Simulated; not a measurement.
The cost of calculations on Al12N11F

The system is a supercell of composition Al12N11F with a charge of +2 per cell. A run at the HSE06 level (24 atoms, 1×1×1 shifted k mesh) took 4.6 s, on one NVIDIA H100 GPU and 4 threads of an AMD EPYC 7R13 (Zen 3). Every run below took under ten seconds.

Cell: 24 atoms, edges of 6.191, 6.191 and 9.287 Å, angles of 60°, 10.49 Å³ per atom. Single points with forces, populations and analysis of states, computed with an electronic-structure code. Settings: a 1×1×1 shifted k mesh; no spin polarisation; symmetry off.

Method  Basis        Gap (eV)  Largest force (eV/Å)  Wall time  Hardware
r²SCAN  PAW, 500 eV  4.08      0.118                 5.6 s      4 threads, AMD EPYC 7R13 (Zen 3)
HSE06   PAW, 420 eV  4.88      0.121                 4.6 s      1 × NVIDIA H100 + 4 threads, AMD EPYC 7R13 (Zen 3)

No cost ratio is given, since the runs differ in hardware and settings.

The HSE06 run was launched with:
    dft run in.yaml --threads 4 --pin off --max-ram 42750MiB --runs-dir r --events-out ev --progress --plain --backend cuda --devices 0, --max-vram 37GiB

Times are wall-clock times, each measured once on a host shared with other jobs, which makes it rough. Other jobs may have used the GPU too. The program was a development build of December 2026, and later builds may differ in speed. Gaps lie between the cell's highest filled and lowest empty level on the k mesh. The 1×1×1 mesh is coarse, and a denser one would cost more. The results hold for the settings shown, and need not be converged.
